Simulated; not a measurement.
# What PBE and CCSD(T) cost for Li2H3

Li2H3 has 5 atoms, and is taken here as neutral and with spin multiplicity 2. A run at the CCSD(T)/def2-TZVPP level (80 basis functions) took 1.8 s, on 4 threads of an Arm Neoverse V1, building on an earlier run. Every run below took under ten seconds.

Neighbour distances: Li–Li 2.57 Å, Li–H 1.69 to 1.98 Å, H–H 0.76 Å. Single points, run with an electronic-structure code. Settings: unrestricted. Each run used 4 threads of an Arm Neoverse V1.

| Method | Basis | Energy (hartree) | Correlation energy (hartree) | Dipole (D) | Wall time | Notes |
| --- | --- | --- | --- | --- | --- | --- |
| PBE-D4 | def2-TZVP (46 functions) | −16.71984 | – | – | 0.35 s | no search from other starts; started from an earlier run |
| B97M-V | def2-TZVP (46 functions) | −16.82648 | – | – | 1.4 s | no search from other starts; started from an earlier run |
| r²SCAN-D4 | def2-TZVP (46 functions) | −16.76049 | – | – | 0.85 s | no search from other starts; started from an earlier run |
| HF | def2-TZVP (46 functions) | −16.58291 | – | – | 0.10 s | no search from other starts; started from an earlier run |
| CAM-B3LYP-D4 | def2-TZVP (46 functions) | −16.74814 | – | – | 0.45 s | no search from other starts; started from an earlier run |
| HSE06-D4 | def2-TZVP (46 functions) | −16.72830 | – | 1.48 | 0.50 s | no search from other starts; started from an earlier run; also forces |
| PBE0-D4 | def2-TZVP (46 functions) | −16.73123 | – | – | 0.50 s | started from an earlier run |
| B2PLYP | def2-TZVP (46 functions) | −16.75024 | – | – | 0.35 s | no frozen orbitals; no search from other starts; started from an earlier run |
| MP2 | def2-TZVP (46 functions) | −16.69664 | −0.11373 | – | 0.10 s | no frozen orbitals; no search from other starts; started from an earlier run |
| RPA@PBE | def2-TZVP (46 functions) | −16.84596 | −0.27211 | – | 0.40 s | no frozen orbitals; no search from other starts; started from an earlier run |
| CCSD(T) | def2-TZVPD (61 functions) | −16.72938 | −0.14306 | – | 0.80 s | no frozen orbitals; no search from other starts; started from an earlier run |
| CCSD(T) | def2-TZVPP (80 functions) | −16.73768 | −0.15145 | – | 1.8 s | no frozen orbitals; no search from other starts; started from an earlier run |
| CCSDT | 6-31G (24 functions) | −16.61094 | −0.04577 | – | 1.1 s | no frozen orbitals |

No ratio to PBE-D4/def2-TZVP is drawn for the higher levels, because of different settings or a start from an earlier run.

The CCSD(T)/def2-TZVPP run was launched with `dft run in.yaml --threads 4 --pin off --events-out ev --progress --plain --max-ram 3916MiB`.

Times are wall-clock times, each measured once on a host shared with other jobs, which makes it rough. The times of the program are those of a development build of December 2026. Unless noted, its times include a search for a lower state from other starts. Results belong to these settings; their convergence is not shown here.
